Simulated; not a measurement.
# What LDA and CCSD(T) cost for CH6B2OSSi

CH6B2OSSi has 12 atoms, and is taken here as neutral and with spin multiplicity 1. A run at the CCSD(T)/def2-TZVPP level (292 basis functions) finished in 5.1 min, on 4 threads of an Arm Neoverse V1. Every run below took under ten minutes.

Neighbour distances include: C–S 1.83 Å, B–S 1.91 Å, B–Si 1.99 Å, C–O 1.35 Å. Single points, run with an electronic-structure code. Each one ran with 4 threads of an Arm Neoverse V1.

| Method | Basis | Energy (hartree) | Correlation energy (hartree) | HOMO–LUMO gap (eV) | Dipole (D) | Wall time | Notes |
| --- | --- | --- | --- | --- | --- | --- | --- |
| LDA | def2-TZVPP (292 functions) | −850.32592 | – | 3.88 | – | 2.0 s |  |
| revPBE-D4 | def2-TZVPP (292 functions) | −854.18721 | – | 4.00 | – | 3.2 s |  |
| B97M-V | def2-TZVPP (292 functions) | −854.16116 | – | 4.46 | – | 13 s |  |
| r²SCAN-D4 | def2-TZVPP (292 functions) | −854.18582 | – | 4.41 | 2.91 | 8.0 s | also forces |
| HSE06-D4 | def2-TZVPP (292 functions) | −853.85741 | – | 5.18 | – | 5.5 s |  |
| PBE0-D4 | def2-TZVPP (292 functions) | −853.88139 | – | 5.96 | – | 5.0 s |  |
| r²SCAN0-D4 | def2-TZVPP (292 functions) | −854.15752 | – | 6.22 | – | 8.5 s |  |
| PBE-QIDH | def2-TZVPP (292 functions) | −853.66935 | – | – | – | 9.5 s | 14 frozen orbitals |
| MP2 | def2-QZVPP (548 functions) | −853.04675 | −0.98271 | – | – | 35 s | 14 frozen orbitals |
| RPA@PBE | def2-TZVPP (292 functions) | −853.50114 | −1.53836 | – | – | 8.0 s | 14 frozen orbitals |
| CCSD(T) | def2-TZVPP (292 functions) | −853.04909 | −1.01233 | – | – | 5.1 min | 14 frozen orbitals |

On like hardware and at like settings, PBE-QIDH/def2-TZVPP took about 4.7 times as long as LDA/def2-TZVPP, RPA@PBE/def2-TZVPP about 4.0 times and CCSD(T)/def2-TZVPP about 150 times. No ratio to LDA/def2-TZVPP is drawn for r²SCAN-D4/def2-TZVPP or MP2/def2-QZVPP, since the runs differ in settings.

The CCSD(T)/def2-TZVPP run was launched with `dft run in.yaml --threads 4 --pin off --events-out ev --progress --plain --max-ram 10444MiB`.

Each time is the wall time of a single run on a shared host, where other jobs can slow it. The times of the program are those of a development build of December 2026. Unless noted, its times include a search for a lower state from other starts. The results hold for the settings shown, and need not be converged.
